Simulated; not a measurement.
The cost of calculations on C4H5FO2S

C4H5FO2S (SMILES O=CC1(F)CCS1=O) has 13 atoms, and is taken here as neutral and with spin multiplicity 1. A run at the r²SCAN-D4/def2-SVP level (141 basis functions) needed 2.3 s, on 4 threads of an Arm Neoverse V1. Every run below took under ten seconds.

Neighbour distances include: S–O 1.45 Å, C–S 1.86 to 1.94 Å, C–F 1.37 Å, C–O 1.20 Å. Single points, computed with an electronic-structure code. Each run used 4 threads of an Arm Neoverse V1.

Method     Basis                     Energy (hartree)  Wall time  Notes
r²SCAN-D4  def2-SVP (141 functions)  −803.16595        2.3 s      no search from other starts
HF         STO-3G (49 functions)     −791.22002        0.24 s

No cost ratio is given, since the runs differ in settings.

The r²SCAN-D4/def2-SVP run was launched with:
    dft run input.yaml --threads 4 --pin off --max-ram 7830MiB --events-out events.jsonl --progress --plain --runs-dir runs

Each time is the wall time of a single run on a shared host, where other jobs can slow it. The times of the program are those of a development build of December 2026. Unless noted, its times include a search for a lower state from other starts. The results hold for the settings shown, and need not be converged.
